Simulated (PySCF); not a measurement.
# Timings for B2As2H8: KT2 and PBE0

B2As2H8 has 12 atoms, and is taken here as neutral and with spin multiplicity 1. An NMR calculation at the PBE0/pcSseg-1 level (156 basis functions) finished in 18 s in PySCF, on 1 thread of an Intel Xeon 6975P-C (Granite Rapids).

Neighbour distances: As–As 2.87 Å, B–As 2.09 Å, As–H 1.51 Å, B–H 1.21 Å. NMR calculations, run with PySCF 2.14.0 (with in-house routines). Settings: pcSseg-1 (156 functions); density fitting. Each run used 1 thread of an Intel Xeon 6975P-C (Granite Rapids).

| Method | Mean H shielding (ppm) | HOMO–LUMO gap (eV) | Wall time | Notes |
| --- | --- | --- | --- | --- |
| KT2 | 27.22 | 5.18 | 19 s |  |
| PBE0 | 27.45 | 7.16 | 18 s | also field gradients and fields on a grid |

No cost ratio is given, since the runs differ in settings.

Times are wall-clock times, each measured once on a shared host, where other jobs can slow it. Results belong to these settings; their convergence is not shown here.
